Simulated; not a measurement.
# The cost of calculations on C4H2FNO2

C4H2FNO2 (SMILES O=c1nccc(F)o1) has 10 atoms, and is taken here as neutral and with spin multiplicity 1. A run at the CCSD(T)/def2-SVP level (122 basis functions) took 29 s, on 2 threads of an Intel Xeon at 2.7 GHz.

Neighbour distances include: C–F 1.30 Å, C–O 1.18 to 1.48 Å, C–N 1.30 to 1.36 Å, C–C 1.36 to 1.42 Å. Single points, computed with an electronic-structure code. Each one ran with 2 threads of an Intel Xeon at 2.7 GHz.

| Method | Basis | Energy (hartree) | Correlation energy (hartree) | Wall time | Notes |
| --- | --- | --- | --- | --- | --- |
| MP2 | def2-TZVPP (276 functions) | −457.91463 | −1.49961 | 11 s | 8 frozen orbitals |
| CCSD(T) | def2-SVP (122 functions) | −457.13256 | −1.26312 | 29 s | 8 frozen orbitals |

No ratio is drawn from the two times, since the runs differ in settings.

Another geometry was used too. Neighbour distances include: C–F 1.33 Å, C–O 1.18 to 1.50 Å, C–N 1.30 to 1.33 Å, C–C 1.36 to 1.41 Å. Single point, computed with an electronic-structure code. Settings: def2-SVP (122 functions); no search from other starts. r²SCAN-D4 took 2.0 s on 2 threads of an Intel Xeon at 2.7 GHz. Result: energy −458.08301 hartree.

The CCSD(T)/def2-SVP run was launched with `dft run input.yaml --threads 2 --pin off --max-ram 4350MiB --events-out events.jsonl --progress --plain --runs-dir runs`.

Times are wall-clock times, each measured once on a host shared with other jobs, which makes it rough. The times of the program are those of a development build of December 2026. Unless noted, its times include a search for a lower state from other starts. Results belong to these settings; their convergence is not shown here.
